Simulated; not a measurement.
The cost of calculations on CuN

The system is a crystal of composition CuN. A run at the r²SCAN level (4 atoms, 10×10×10 k mesh) finished in 31 s, on 1 thread of an Intel Xeon Platinum 8259CL (Cascade Lake). Every run below took under five minutes.

Cell: 4 atoms, space group Fmmm, edges of 4.604, 4.337 and 3.937 Å, angles of 67.4°, 60.4° and 52.1°, 13.40 Å³ per atom. Single points with forces and stress, run with an electronic-structure code. Settings: a 10×10×10 k mesh; no spin polarisation. Each run used 1 thread of an Intel Xeon Platinum 8259CL (Cascade Lake).

Method  Basis        Gap (eV)  Pressure (GPa)  Largest force (eV/Å)  Wall time  Notes
PBE     PAW, 420 eV  none      0.0             0.003                 98 s       also bands on a path, DOS, Bader charges, populations and fields on a grid
r²SCAN  PAW, 500 eV  none      −4.0            0.121                 31 s

No cost ratio is given, since the runs differ in settings.

The r²SCAN run was launched with:
    dft run input.yaml --threads 1 --pin off --max-ram 2560MiB --backend cpu --events-out ev --progress --plain --runs-dir out

Each time is the wall time of a single run on a host shared with other jobs, which makes it rough. The program was a development build of December 2026, and later builds may differ in speed. Results belong to these settings; their convergence is not shown here.
